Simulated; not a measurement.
SrCl2: results and run times by method

The system is a crystal of composition SrCl2. A run at the HSE06 level (3 atoms, 4×4×6 k mesh) took 4.0 min, on 1 thread of an Intel Xeon 6975P-C (Granite Rapids).

Cell: 3 atoms, space group P4/mmm, edges of 4.822, 4.822 and 3.783 Å, angles of 90°, 29.32 Å³ per atom. Single points with forces, stress, bands on a path, DOS, populations and fields on a grid, run with an electronic-structure code. Settings: plane waves to 420 eV with PAW; no spin polarisation. Hardware for each run: 1 thread of an Intel Xeon 6975P-C (Granite Rapids).

Method  k mesh  Gap (eV)  Pressure (GPa)  Wall time  Notes
PBE     6×6×6   2.99      0.0             13 s       also Bader charges
HSE06   4×4×6   4.30      −0.5            4.0 min

No cost ratio is given, since the runs differ in settings.

The HSE06 run was launched with:
    dft run input.yaml --threads 1 --pin off --max-ram 2560MiB --backend cpu --events-out ev --progress --plain --runs-dir out

Times are wall-clock times, each measured once on a shared host, where other jobs can slow it. The times of the program are those of a development build of December 2026. Gaps are read on the k mesh, which can miss the band edges. The results hold for the settings shown, and need not be converged.
